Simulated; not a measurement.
# How long does CCSD(T) take for Tl2H2?

Tl2H2 has 4 atoms, and is taken here as neutral and with spin multiplicity 5, which need not be its ground state. A run at the CCSD(T)/def2-TZVPP level (128 basis functions) needed 32 s, on 4 threads of an Arm Neoverse V2, building on an earlier run. Every run below took under a minute.

Neighbour distances: Tl–Tl 3.03 Å, Tl–H 1.86 Å. Single points, run with an electronic-structure code. Settings: unrestricted; no search from other starts; core potential; started from an earlier run. Each one ran with 4 threads of an Arm Neoverse V2.

| Method | Basis | Energy (hartree) | Correlation energy (hartree) | Wall time | Notes |
| --- | --- | --- | --- | --- | --- |
| PBE-D4 | def2-TZVP (112 functions) | −346.13930 | – | 0.95 s |  |
| r²SCAN-D4 | def2-TZVP (112 functions) | −346.23707 | – | 2.1 s |  |
| BHLYP-D4 | def2-TZVP (112 functions) | −345.81529 | – | 1.4 s |  |
| r²SCANh-D4 | def2-TZVP (112 functions) | −346.18911 | – | 2.3 s |  |
| ωB97M-V | def2-TZVP (112 functions) | −345.88174 | – | 5.5 s |  |
| MP2 | def2-TZVP (112 functions) | −344.75938 | −0.71222 | 0.90 s | 8 frozen orbitals |
| RPA@PBE | def2-TZVP (112 functions) | −344.94620 | −0.94170 | 1.9 s | 8 frozen orbitals |
| CCSD(T) | def2-TZVPP (128 functions) | −344.74516 | −0.69763 | 32 s | 8 frozen orbitals |

No ratio to PBE-D4/def2-TZVP is drawn for the higher levels, because of different settings or a start from an earlier run.

The CCSD(T)/def2-TZVPP run was launched with `dft run in.yaml --threads 4 --pin off --events-out ev --progress --plain --max-ram 3916MiB`.

Times are wall-clock times, each measured once on a host shared with other jobs, which makes it rough. The times of the program are those of a development build of December 2026. The results hold for the settings shown, and need not be converged.
